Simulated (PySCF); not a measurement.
# Timings for C5H9NSi2: OPBE and PBE0

C5H9NSi2 (SMILES C#CC(C[SiH3])[SiH2]C#N) has 17 atoms, and is taken here as neutral and with spin multiplicity 1. A TDDFT calculation at the PBE0/def2-SVPD level (240 basis functions) took 36 s in PySCF, on 1 thread of an Arm Neoverse V2.

Neighbour distances include: Si–C 1.87 to 1.92 Å, C–N 1.15 Å, C–C 1.20 to 1.54 Å, Si–H 1.46 to 1.47 Å. TDDFT calculations with polarisability, computed with PySCF 2.14.0 (with in-house routines). Settings: density fitting. Each one ran with 1 thread of an Arm Neoverse V2.

| Method | Basis | Lowest singlet excitation (eV) | HOMO–LUMO gap (eV) | Wall time | Notes |
| --- | --- | --- | --- | --- | --- |
| OPBE | pcseg-1 (165 functions) | 5.30 | 5.22 | 19 s | 1 singlet and 5 triplets; continuum solvent, benzene |
| PBE0 | def2-SVPD (240 functions) | 6.08 | 7.11 | 36 s | 1 singlet; continuum solvent, acetonitrile |

No ratio is drawn from the two times, since the runs differ in settings.

Times are wall-clock times, each measured once on a shared host, where other jobs can slow it. Results belong to these settings; their convergence is not shown here.
